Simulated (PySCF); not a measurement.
# How long does PBE0 take for C4H7BO2S2Si?

C4H7BO2S2Si (SMILES OB(O)c1ccc(S[SiH3])s1) has 17 atoms, and is taken here as neutral and with spin multiplicity 1. An NMR calculation at the PBE0/pcSseg-1 level (226 basis functions) needed 2.3 min in PySCF, on 1 thread of an Intel Xeon at 2.5 GHz.

Neighbour distances include: Si–S 2.16 Å, C–S 1.73 to 1.76 Å, B–O 1.36 Å, C–C 1.38 to 1.42 Å. NMR calculations, computed with PySCF 2.14.0 (with in-house routines). Settings: pcSseg-1 (226 functions); density fitting. Hardware for each run: 1 thread of an Intel Xeon at 2.5 GHz.

| Method | Mean C shielding (ppm) | Mean H shielding (ppm) | HOMO–LUMO gap (eV) | Wall time | Notes |
| --- | --- | --- | --- | --- | --- |
| PBE0 | 39.0 | 25.86 | 5.58 | 2.3 min | continuum solvent, benzene |
| ωB97X-D | 37.8 | 26.16 | 8.98 | 3.1 min |  |

No cost ratio is given, since the runs differ in settings.

Times are wall-clock times, each measured once on a host shared with other jobs, which makes it rough. Results belong to these settings; their convergence is not shown here.
